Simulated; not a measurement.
# BSiH4SOF: results and run times by method

BSiH4SOF (SMILES FB(S)O[SiH3]) has 9 atoms, and is taken here as neutral and with spin multiplicity 3, which need not be its ground state. A run at the r²SCAN50/cc-pVDZ level (98 basis functions) finished in 19 s, on 4 threads of an Arm Neoverse N1. Every run below took under a minute.

Neighbour distances include: Si–O 1.65 Å, B–S 1.82 Å, B–F 1.33 Å, B–O 1.34 Å. Single points, run with an electronic-structure code. Each one ran with 4 threads of an Arm Neoverse N1.

| Method | Basis | Energy (hartree) | Dipole (D) | Wall time | Notes |
| --- | --- | --- | --- | --- | --- |
| PBEsol-D3(BJ) | def2-mTZVPP (141 functions) | −887.66667 | – | 22 s | unrestricted |
| r²SCAN50 | cc-pVDZ (98 functions) | −889.73932 | 2.54 | 19 s | restricted open-shell; also forces |

No ratio is drawn from the two times, since the runs differ in settings.

The r²SCAN50/cc-pVDZ run was launched with `dft run in.yaml --threads 4 --pin off --events-out ev --progress --plain --max-ram 10444MiB`.

Each time is the wall time of a single run on a shared host, where other jobs can slow it. The times of the program are those of a development build of December 2026. Unless noted, its times include a search for a lower state from other starts. The results hold for the settings shown, and need not be converged.
